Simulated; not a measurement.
The cost of calculations on GaAlSi2H3

GaAlSi2H3 has 7 atoms, and is taken here with a charge of +1 and with spin multiplicity 1. A run at the r²SCAN-D4/def2-SVP level (101 basis functions) took 1.6 s, on 1 thread of an AMD EPYC 9R45 (Zen 5). Every run below took under ten seconds.

Neighbour distances: Ga–Al 2.74 Å, Si–Si 2.52 Å, Al–Si 2.47 to 2.57 Å, Si–H 1.50 to 1.51 Å. No bond of normal length joins GaAlSi2H2 and H, which come within 2.09 Å. Single points, run with an electronic-structure code. Each run used 1 thread of an AMD EPYC 9R45 (Zen 5).

Method     Basis                     Energy (hartree)  HOMO–LUMO gap (eV)  Wall time  Notes
r²SCAN-D4  def2-SVP (101 functions)  −2747.10346       1.30                1.6 s      no search from other starts
HF         STO-3G (48 functions)     −2712.41427       –                   1.9 s

No ratio is drawn from the two times, since the runs differ in settings.

The r²SCAN-D4/def2-SVP run was launched with:
    dft run input.yaml --threads 1 --pin off --max-ram 2610MiB --events-out events.jsonl --progress --plain --runs-dir runs

Times are wall-clock times, each measured once on a host shared with other jobs, which makes it rough. The program was a development build of December 2026, and later builds may differ in speed. Unless noted, its times include a search for a lower state from other starts. Results belong to these settings; their convergence is not shown here.
